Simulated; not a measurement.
# The cost of calculations on MgSiH2

MgSiH2 has 4 atoms, and is taken here as neutral and with spin multiplicity 5, which need not be its ground state. A run at the CCSD(T)/def2-QZVPP level (193 basis functions) needed 5.2 min, on 4 threads of an Intel Xeon Platinum 8488C (Sapphire Rapids).

Neighbour distances: Mg–Si 2.50 Å, Si–H 1.50 Å, Mg–H 1.70 Å. Single points, computed with an electronic-structure code. Settings: unrestricted.

| Method | Basis | Energy (hartree) | Correlation energy (hartree) | Wall time | Hardware | Notes |
| --- | --- | --- | --- | --- | --- | --- |
| BLYP | def2-QZVPP (193 functions) | −490.53763 | – | 21 s | 1 thread, Intel Xeon Platinum 8488C (Sapphire Rapids) |  |
| PBE | def2-QZVPP (193 functions) | −490.26376 | – | 23 s | 1 thread, Intel Xeon Platinum 8488C (Sapphire Rapids) |  |
| B97M-V | def2-QZVPP (193 functions) | −490.41542 | – | 68 s | 1 thread, Intel Xeon Platinum 8488C (Sapphire Rapids) |  |
| r²SCAN | def2-QZVPP (193 functions) | −490.48398 | – | 33 s | 1 thread, Intel Xeon Platinum 8488C (Sapphire Rapids) |  |
| HF | def2-QZVPP (193 functions) | −489.50141 | – | 15 s | 1 thread, Intel Xeon Platinum 8488C (Sapphire Rapids) |  |
| B3LYP | def2-QZVPP (193 functions) | −490.57082 | – | 24 s | 1 thread, Intel Xeon Platinum 8488C (Sapphire Rapids) |  |
| PBE0 | def2-QZVPP (193 functions) | −490.30159 | – | 13 s | 1 thread, Intel Xeon Platinum 8488C (Sapphire Rapids) |  |
| ωB97M-V | def2-QZVPP (193 functions) | −490.46543 | – | 33 s | 1 thread, Intel Xeon Platinum 8488C (Sapphire Rapids) |  |
| B2PLYP | def2-QZVPP (193 functions) | −490.28014 | – | 17 s | 1 thread, Intel Xeon Platinum 8488C (Sapphire Rapids) | 10 frozen orbitals |
| CCSD(T) | def2-TZVPP (102 functions) | −489.62186 | −0.13875 | 8.0 s | 1 × NVIDIA H100 + 2 threads, AMD EPYC 7R13 (Zen 3) | 10 frozen orbitals |
| CCSD(T) | def2-QZVPP (193 functions) | −489.64688 | −0.14546 | 5.2 min | 4 threads, Intel Xeon Platinum 8488C (Sapphire Rapids) | 10 frozen orbitals |

No ratio to PBE/def2-QZVPP is drawn for the higher levels, because of different hardware or settings or searches for a lower state. The T1 diagnostic reaches 0.048, so coupled cluster is less dependable here than usual. A busy host probably lengthened the run of CCSD(T)/def2-TZVPP.

The CCSD(T)/def2-QZVPP run was launched with `dft run in.yaml --threads 4 --pin off --events-out ev --progress --plain --max-ram 9574MiB`.

Each time is the wall time of a single run on a host shared with other jobs, which makes it rough. Other jobs may have used the GPU too. The program was a development build of December 2026, and later builds may differ in speed. Unless noted, its times include a search for a lower state from other starts. The results hold for the settings shown, and need not be converged.
